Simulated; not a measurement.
# What LDA and CCSD(T) cost for Al4H

Al4H has 5 atoms, and is taken here as neutral and with spin multiplicity 2. A run at the CCSD(T)/def2-TZVPD level (181 basis functions) took 41 s, on 4 threads of an Arm Neoverse V1, building on an earlier run. Every run below took under a minute.

Neighbour distances: Al–Al 2.61 Å. No bond of normal length joins Al4 and H, which come within 2.05 Å. Single points, run with an electronic-structure code. Settings: unrestricted; no search from other starts. Each one ran with 4 threads of an Arm Neoverse V1.

| Method | Basis | Energy (hartree) | Correlation energy (hartree) | Wall time | Notes |
| --- | --- | --- | --- | --- | --- |
| LDA | def2-TZVP (154 functions) | −966.10000 | – | 1.8 s | started from an earlier run |
| BLYP-D4 | def2-TZVP (154 functions) | −970.31088 | – | 3.9 s | started from an earlier run |
| B97M-V | def2-TZVP (154 functions) | −970.04216 | – | 11 s | started from an earlier run |
| r²SCAN-D4 | def2-TZVP (154 functions) | −970.16457 | – | 16 s | started from an earlier run |
| HF | 6-31G (54 functions) | −968.05530 | – | 0.50 s |  |
| BHLYP-D4 | def2-TZVP (154 functions) | −970.26786 | – | 8.5 s | started from an earlier run |
| LC-ωPBE | def2-TZVP (154 functions) | −969.87797 | – | 11 s | started from an earlier run |
| PBE0-D4 | def2-TZVP (154 functions) | −969.82961 | – | 6.0 s | started from an earlier run |
| MP2 | def2-TZVP (154 functions) | −968.42160 | −0.24925 | 3.5 s | 20 frozen orbitals; started from an earlier run |
| RPA@PBE | def2-TZVP (154 functions) | −968.66255 | −0.54273 | 3.8 s | 20 frozen orbitals; started from an earlier run |
| CCSD(T) | def2-TZVPD (181 functions) | −968.50909 | −0.33620 | 41 s | 20 frozen orbitals; started from an earlier run |

No ratio to LDA/def2-TZVP is drawn for the higher levels, because of different settings or a start from an earlier run. ⟨S²⟩ of the unrestricted determinant reaches 1.61, against 0.75 for a pure spin state. The T1 diagnostic reaches 0.097, so coupled cluster is less dependable here than usual.

The CCSD(T)/def2-TZVPD run was launched with `dft run in.yaml --threads 4 --pin off --events-out ev --progress --plain --max-ram 3916MiB`.

Each time is the wall time of a single run on a shared host, where other jobs can slow it. The program was a development build of December 2026, and later builds may differ in speed. Results belong to these settings; their convergence is not shown here.
